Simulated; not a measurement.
# CH4SSe at 6 levels of theory: results, times and hardware

CH4SSe has 7 atoms, and is taken here as neutral and with spin multiplicity 1. A run at the CCSD(T)/def2-TZVPP level (177 basis functions) took 62 s, on 2 threads of an Arm Neoverse V1.

Neighbour distances: C–S 1.60 Å, Se–H 1.47 to 1.48 Å, C–H 1.09 Å. No bond of normal length joins CH2S and H2Se, which come within 2.50 Å. Single points, computed with an electronic-structure code. Settings: def2-TZVPP (177 functions). Each one ran with 2 threads of an Arm Neoverse V1.

| Method | Energy (hartree) | Correlation energy (hartree) | HOMO–LUMO gap (eV) | Wall time | Notes |
| --- | --- | --- | --- | --- | --- |
| PBE-D4 | −2839.65760 | – | – | 1.9 s |  |
| r²SCAN-D4 | −2840.17587 | – | – | 4.4 s |  |
| B3LYP-D4 | −2840.31041 | – | – | 3.2 s |  |
| PBE0-D4 | −2839.76892 | – | 4.17 | 3.0 s |  |
| ωB97M-V | −2840.05568 | – | – | 9.5 s |  |
| CCSD(T) | −2838.24977 | −0.69402 | – | 62 s | 15 frozen orbitals |

On like hardware and at like settings, r²SCAN-D4 took about 2.3 times as long as PBE-D4, ωB97M-V about 4.9 times and CCSD(T) about 32 times.

The CCSD(T) run was launched with `dft run in.yaml --threads 2 --pin off --events-out ev --progress --plain --max-ram 4352MiB`.

Times are wall-clock times, each measured once on a host shared with other jobs, which makes it rough. The program was a development build of December 2026, and later builds may differ in speed. Unless noted, its times include a search for a lower state from other starts. The results hold for the settings shown, and need not be converged.
